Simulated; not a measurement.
# CH5NOS: results and run times by method

CH5NOS (SMILES S.[H]N=CO) has 9 atoms, and is taken here as neutral and with spin multiplicity 1. A run at the r²SCAN-D4/def2-SVP level (85 basis functions) needed 1.1 s, on 2 threads of an Arm Neoverse V2. Every run below took under ten seconds.

Neighbour distances include: C–O 1.31 Å, C–N 1.26 Å, S–H 1.33 to 1.35 Å, O–H 0.98 Å. No bond of normal length joins CH3NO and H2S, which come within 1.86 Å. Single points, computed with an electronic-structure code. Hardware for each run: 2 threads of an Arm Neoverse V2.

| Method | Basis | Energy (hartree) | Wall time | Notes |
| --- | --- | --- | --- | --- |
| r²SCAN-D4 | def2-SVP (85 functions) | −568.90092 | 1.1 s | no search from other starts |
| HF | STO-3G (29 functions) | −560.98240 | 0.08 s |  |

No cost ratio is given, since the runs differ in settings.

The r²SCAN-D4/def2-SVP run was launched with `dft run input.yaml --threads 2 --pin off --max-ram 4350MiB --events-out events.jsonl --progress --plain --runs-dir runs`.

Times are wall-clock times, each measured once on a shared host, where other jobs can slow it. The program was a development build of December 2026, and later builds may differ in speed. Unless noted, its times include a search for a lower state from other starts. Results belong to these settings; their convergence is not shown here.
